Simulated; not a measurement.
# Timings for SrPb15Se16: PBEsol and HSE06

The system is a periodic cell of composition SrPb15Se16. A run at the HSE06 level (64 atoms, 1×1×1 k mesh) finished in 65 s, on one NVIDIA GB300 GPU and 8 threads of an Arm Neoverse V2. Every run below took under five minutes.

Cell: 64 atoms, edges of 12.212 Å, angles of 90°, 28.46 Å³ per atom. Single point with forces, populations and analysis of states, run with an electronic-structure code. Settings: plane waves to 420 eV with PAW; a 1×1×1 k mesh; no spin polarisation. HSE06 took 65 s on one NVIDIA GB300 GPU and 8 threads of an Arm Neoverse V2. Result: gap 0.82 eV, largest force 0.242 eV/Å.

Starting cell: 64 atoms, space group P1, edges of 12.211 Å, angles of 90°, 28.45 Å³ per atom. Relaxation of the atoms and part of the cell, run with an electronic-structure code. Further output: populations. Settings: plane waves to 420 eV with PAW; a 1×1×1 shifted k mesh; no spin polarisation; symmetry off. PBEsol took 11 s on one NVIDIA GB300 GPU and 8 threads of an Arm Neoverse V2. Result: relaxed volume 28.46 Å³/atom, gap 1.43 eV.

The HSE06 run was launched with `dft run in.yaml --threads 8 --pin off --max-ram 118750MiB --runs-dir r --events-out ev --progress --plain --backend cuda --devices 0,`.

Each time is the wall time of a single run on a shared host, where other jobs can slow it. Other jobs may have used the GPU too. The times of the program are those of a development build of December 2026. Gaps are read on the k mesh, which can miss the band edges. Results belong to these settings; their convergence is not shown here.
